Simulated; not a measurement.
# Lu4Y2O9 at 4 levels of theory: results, times and hardware

The system is a crystal of composition Lu4Y2O9. A run at the HSE06 level (15 atoms, 4×4×2 k mesh) finished in 2.9 min, on one NVIDIA H100 GPU and 2 threads of an AMD EPYC 7R13 (Zen 3).

Cell: 15 atoms, space group C2/m, edges of 7.152, 7.152 and 8.471 Å, angles of 100.4°, 100.4° and 27.6°, 13.16 Å³ per atom. Single points with forces, stress and bands on a path, computed with an electronic-structure code. Settings: no spin polarisation. Each run used one NVIDIA H100 GPU and 2 threads of an AMD EPYC 7R13 (Zen 3).

| Method | Basis | k mesh | Gap (eV) | Pressure (GPa) | Largest force (eV/Å) | Wall time | Notes |
| --- | --- | --- | --- | --- | --- | --- | --- |
| PBE | PAW, 420 eV | 8×8×4 | 3.85 | 3.7 | 0.120 | 80 s | also fields on a grid |
| r²SCAN | PAW, 500 eV | 8×8×4 | 4.34 | 0.0 | 0.002 | 23 s |  |
| HSE06 | PAW, 420 eV | 4×4×2 | 5.52 | 0.7 | 0.157 | 2.9 min | also fields on a grid |
| PBE0 | PAW, 420 eV | 4×4×2 | 6.27 | 0.7 | 0.154 | 2.3 min |  |

No ratio to PBE is drawn for r²SCAN, HSE06 or PBE0, since the runs differ in settings.

Starting cell: 15 atoms, space group C2/m, edges of 7.216, 7.216 and 8.533 Å, angles of 100.5°, 100.5° and 27.6°, 13.46 Å³ per atom. Relaxation of cell and atoms, run with an electronic-structure code. Settings: plane waves to 500 eV with PAW; an 8×8×4 k mesh; no spin polarisation. r²SCAN took 4.9 min on one NVIDIA H100 GPU and 2 threads of an AMD EPYC 7R13 (Zen 3). Result: relaxed volume 13.16 Å³/atom, gap 4.34 eV.

Times are wall-clock times, each measured once on a shared host, where other jobs can slow it. Other jobs may have used the GPU too. The program was a development build of December 2026, and later builds may differ in speed. Gaps are read on the k mesh, which can miss the band edges. Results belong to these settings; their convergence is not shown here.
